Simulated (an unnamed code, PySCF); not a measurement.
# Timings for CHBFN: r²SCAN, CCSD(T) and more

CHBFN (SMILES N#CBF) has 5 atoms, and is taken here as neutral and with spin multiplicity 1. A run at the CCSD(T)/def2-TZVPP level (138 basis functions) took 23 s in the unnamed code, on 1 thread of an Arm Neoverse V1.

Neighbour distances: B–F 1.32 Å, C–N 1.17 Å, B–C 1.55 Å, B–H 1.21 Å. Single points, run with the unnamed code. Each one ran with 1 thread of an Arm Neoverse V1.
- PBE0 (def2-TZVPD, 160 functions; also forces): 3.6 s; energy −218.02609 hartree, HOMO–LUMO gap 7.37 eV, dipole 2.37 D
- CCSD(T) (def2-TZVPP, 138 functions; 4 frozen orbitals): 23 s; energy −217.87253 hartree, correlation energy −0.71515 hartree

No cost ratio is given, since the runs differ in settings.

Another geometry was used too. Neighbour distances: B–F 1.30 Å, C–N 1.13 Å, B–C 1.56 Å, B–H 1.18 Å. Single point, run with PySCF 2.14.0. Settings: ccECP-cc-pVTZ (130 functions); density fitting with cc-pvqz-jkfit; core potential. MP2 result: energy −43.24592 hartree, correlation energy −0.67047 hartree.

Another geometry was used too. Neighbour distances: B–F 1.31 Å, C–N 1.15 Å, B–C 1.53 Å, B–H 1.17 Å. Single point, run with the unnamed code. Settings: def2-SVP (61 functions); no search from other starts. r²SCAN-D4 took 1.1 s on 1 thread of an Arm Neoverse V1. Result: energy −217.89679 hartree.

The CCSD(T)/def2-TZVPP run was launched with `dft run input.yaml --threads 1 --pin off --max-ram 2610MiB --events-out events.jsonl --progress --plain --runs-dir runs`.

Each time is the wall time of a single run on a host shared with other jobs, which makes it rough. The unnamed code was a development build of December 2026, and later builds may differ in speed. Unless noted, its times include a search for a lower state from other starts. Results belong to these settings; their convergence is not shown here.
